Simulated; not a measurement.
# C2H7AgSi: results and run times by method

C2H7AgSi (SMILES CC[SiH+][AgH-]) has 11 atoms, and is taken here as neutral and with spin multiplicity 1. A run at the r²SCAN-D4/def2-SVP level (112 basis functions) finished in 2.6 s, on 2 threads of an AMD EPYC 7R43 (Zen 3). Every run below took under ten seconds.

Neighbour distances include: Ag–Si 2.46 Å, Si–C 1.92 Å, C–C 1.53 Å, Ag–H 1.59 Å. Single points, computed with an electronic-structure code. Each one ran with 2 threads of an AMD EPYC 7R43 (Zen 3).
- r²SCAN-D4 (def2-SVP, 112 functions; no search from other starts; core potential): 2.6 s; energy −516.63574 hartree
- HF (STO-3G, 53 functions): 1.1 s; energy −5510.97235 hartree

No cost ratio is given, since the runs differ in settings.

The r²SCAN-D4/def2-SVP run was launched with `dft run input.yaml --threads 2 --pin off --max-ram 4350MiB --events-out events.jsonl --progress --plain --runs-dir runs`.

Each time is the wall time of a single run on a shared host, where other jobs can slow it. The program was a development build of December 2026, and later builds may differ in speed. Unless noted, its times include a search for a lower state from other starts. The results hold for the settings shown, and need not be converged.
